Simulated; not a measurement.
What PBE and r²SCAN cost for EuHg3

The system is a crystal of composition EuHg3. A run at the r²SCAN level (8 atoms, 8×8×4 k mesh) needed 82 s, on 2 threads of an Arm Neoverse V2.

Cell: 8 atoms, space group Pm-3m, edges of 6.774, 6.774 and 9.581 Å, angles of 45°, 45° and 60°, 27.48 Å³ per atom. Single points with forces, stress and populations, computed with an electronic-structure code. Settings: an 8×8×4 k mesh; spin-polarised. Each run used 2 threads of an Arm Neoverse V2.

Method  Basis        Gap (eV)  Pressure (GPa)  Wall time  Notes
PBE     PAW, 420 eV  none      0.0             28 s
r²SCAN  PAW, 500 eV  none      −1.2            82 s       also fields on a grid

No cost ratio is given, since the runs differ in settings.

The r²SCAN run was launched with:
    dft run input.yaml --threads 2 --pin off --max-ram 2662MiB --backend cpu --events-out ev --progress --plain --runs-dir out

Each time is the wall time of a single run on a host shared with other jobs, which makes it rough. The program was a development build of December 2026, and later builds may differ in speed. With spin, its times can include a search for a lower state. The results hold for the settings shown, and need not be converged.
